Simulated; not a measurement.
# Timings for PtF2: PBE, CCSD(T) and more

PtF2 has 3 atoms, and is taken here as neutral and with spin multiplicity 3, which need not be its ground state. A run at the CCSD(T)/def2-TZVPP level (118 basis functions) took 11 s, on 4 threads of an Intel Xeon Platinum 8559C (Emerald Rapids), building on an earlier run. Every run below took under a minute.

Neighbour distances: Pt–F 1.85 Å. Single points, computed with an electronic-structure code. Settings: unrestricted; core potential; started from an earlier run. Each run used 4 threads of an Intel Xeon Platinum 8559C (Emerald Rapids).

| Method | Basis | Energy (hartree) | Correlation energy (hartree) | Wall time | Notes |
| --- | --- | --- | --- | --- | --- |
| LDA | def2-TZVP (102 functions) | −317.66315 | – | 0.45 s | no search from other starts |
| PBE-D4 | def2-TZVP (102 functions) | −318.96267 | – | 0.75 s | no search from other starts |
| r²SCAN-D4 | def2-TZVP (102 functions) | −319.07209 | – | 1.4 s | no search from other starts |
| HF | def2-TZVP (102 functions) | −317.37019 | – | 0.90 s | no search from other starts |
| PBE0-D4 | def2-TZVP (102 functions) | −318.88948 | – | 3.2 s |  |
| r²SCANh-D4 | def2-TZVP (102 functions) | −319.02859 | – | 3.1 s | no search from other starts |
| ωB97X-V | def2-TZVP (102 functions) | −318.97755 | – | 7.0 s | no search from other starts |
| MP2 | def2-TZVP (102 functions) | −318.27186 | −0.90167 | 0.75 s | 2 frozen orbitals; no search from other starts |
| RPA@PBE | def2-TZVP (102 functions) | −318.60730 | −1.33157 | 1.2 s | 2 frozen orbitals; no search from other starts |
| CCSD(T) | def2-TZVPP (118 functions) | −318.45176 | −1.07439 | 11 s | 2 frozen orbitals; no search from other starts |

No ratio to PBE-D4/def2-TZVP is drawn for the higher levels, because of different settings or a start from an earlier run.

The CCSD(T)/def2-TZVPP run was launched with `dft run in.yaml --threads 4 --pin off --events-out ev --progress --plain --max-ram 3916MiB`.

Times are wall-clock times, each measured once on a shared host, where other jobs can slow it. The program was a development build of December 2026, and later builds may differ in speed. Unless noted, its times include a search for a lower state from other starts. The results hold for the settings shown, and need not be converged.
